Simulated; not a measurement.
# How long does PBE0 take for BN2H5F?

BN2H5F has 9 atoms, and is taken here as neutral and with spin multiplicity 2. A geometry optimisation at the PBE0-D4/def2-SVP level (81 basis functions) took 7.9 s, on 2 threads of an AMD EPYC 9R45 (Zen 5). Every run below took under ten seconds.

Neighbour distances at the start: B–F 1.34 Å, B–N 1.41 Å, N–H 1.01 Å. No bond of normal length joins BN2H4F and H, which come within 2.13 Å. Geometry optimisation, run with an electronic-structure code. Settings: def2-SVP (81 functions); unrestricted. PBE0-D4 took 7.9 s on 2 threads of an AMD EPYC 9R45 (Zen 5). Result: energy −236.82435 hartree, dipole 2.44 D.

Neighbour distances at the start: B–F 1.33 Å, B–N 1.41 Å, N–H 0.99 to 1.00 Å. No bond of normal length joins BN2H4F and H, which come within 2.14 Å. Geometry optimisation, computed with an electronic-structure code. Settings: 6-31G* (70 functions); unrestricted. HF took 6.3 s on 1 thread of an AMD EPYC 9R45 (Zen 5). Result: energy −235.99748 hartree, dipole 2.32 D.

The PBE0-D4/def2-SVP run was launched with `dft run input.yaml --threads 2 --pin off --max-ram 3072MiB --backend cpu --events-out ev --progress --plain --runs-dir out`.

Each time is the wall time of a single run on a shared host, where other jobs can slow it. The times of the program are those of a development build of December 2026. Unless noted, its times include a search for a lower state from other starts. Results belong to these settings; their convergence is not shown here.
